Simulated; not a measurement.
# The cost of calculations on GeSiH4SClF

GeSiH4SClF (SMILES F[SiH](Cl)[S][GeH3]) has 9 atoms, and is taken here as neutral and with spin multiplicity 1. A run at the CCSD(T)/def2-TZVPP level (261 basis functions) took 4.6 min, on 4 threads of an Arm Neoverse V1. Every run below took under five minutes.

Neighbour distances include: Ge–S 2.24 Å, Si–Cl 2.04 Å, Si–S 2.10 Å, Si–F 1.59 Å. Single points, computed with an electronic-structure code. Each run used 4 threads of an Arm Neoverse V1.

| Method | Basis | Energy (hartree) | Correlation energy (hartree) | HOMO–LUMO gap (eV) | Dipole (D) | Wall time | Notes |
| --- | --- | --- | --- | --- | --- | --- | --- |
| LDA | def2-TZVPP (261 functions) | −3319.55522 | – | 5.03 | – | 1.6 s |  |
| revPBE-D4 | def2-TZVPP (261 functions) | −3326.99288 | – | 5.26 | – | 2.5 s |  |
| B97M-V | def2-TZVPP (261 functions) | −3326.67579 | – | 5.85 | – | 12 s |  |
| r²SCAN-D4 | def2-TZVPP (261 functions) | −3327.26050 | – | 5.79 | 2.42 | 7.0 s | also forces |
| BHLYP-D4 | def2-TZVPP (261 functions) | −3327.34569 | – | 9.33 | – | 5.5 s |  |
| HSE06-D4 | def2-TZVPP (261 functions) | −3326.60084 | – | 6.55 | – | 6.0 s |  |
| PBE0-D4 | def2-TZVPP (261 functions) | −3326.62662 | – | 7.32 | – | 4.8 s |  |
| PBE-QIDH | def2-TZVPP (261 functions) | −3326.03085 | – | – | – | 8.0 s | 25 frozen orbitals |
| MP2 | def2-QZVPP (476 functions) | −3324.76242 | −1.32582 | – | – | 29 s | 25 frozen orbitals |
| RPA@PBE | def2-TZVPP (261 functions) | −3324.87759 | −1.60620 | – | – | 6.5 s | 25 frozen orbitals |
| CCSD(T) | def2-TZVPP (261 functions) | −3324.43539 | −1.07912 | – | – | 4.6 min | 25 frozen orbitals |

On like hardware and at like settings, PBE-QIDH/def2-TZVPP took about 5.0 times as long as LDA/def2-TZVPP, RPA@PBE/def2-TZVPP about 4.1 times and CCSD(T)/def2-TZVPP about 170 times. No ratio to LDA/def2-TZVPP is drawn for r²SCAN-D4/def2-TZVPP or MP2/def2-QZVPP, since the runs differ in settings.

The CCSD(T)/def2-TZVPP run was launched with `dft run in.yaml --threads 4 --pin off --events-out ev --progress --plain --max-ram 10444MiB`.

Times are wall-clock times, each measured once on a host shared with other jobs, which makes it rough. The times of the program are those of a development build of December 2026. Unless noted, its times include a search for a lower state from other starts. The results hold for the settings shown, and need not be converged.
